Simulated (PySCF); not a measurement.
# What mPW1PW91 and PBE0 cost for C7H9OPSi

C7H9OPSi (SMILES Cc1pccc(C=O)c1[SiH3]) has 19 atoms, and is taken here as neutral and with spin multiplicity 1. An NMR calculation at the PBE0/pcSseg-1 level (229 basis functions) took 47 s in PySCF, on 1 thread of an Intel Xeon Platinum 8488C (Sapphire Rapids). Every run below took under five minutes.

Neighbour distances include: C–P 1.73 to 1.75 Å, Si–C 1.91 Å, C–O 1.21 Å, C–C 1.38 to 1.51 Å. NMR calculations, run with PySCF 2.14.0 (with in-house routines). Settings: pcSseg-1 (229 functions); density fitting. Hardware for each run: 1 thread of an Intel Xeon Platinum 8488C (Sapphire Rapids).

| Method | Mean C shielding (ppm) | Mean H shielding (ppm) | HOMO–LUMO gap (eV) | Wall time | Notes |
| --- | --- | --- | --- | --- | --- |
| PBE0 | 40.3 | 25.40 | 4.74 | 47 s | continuum solvent, methanol |
| mPW1PW91 | 40.6 | 25.56 | 4.79 | 68 s |  |

No cost ratio is given, since the runs differ in settings.

Times are wall-clock times, each measured once on a host shared with other jobs, which makes it rough. The results hold for the settings shown, and need not be converged.
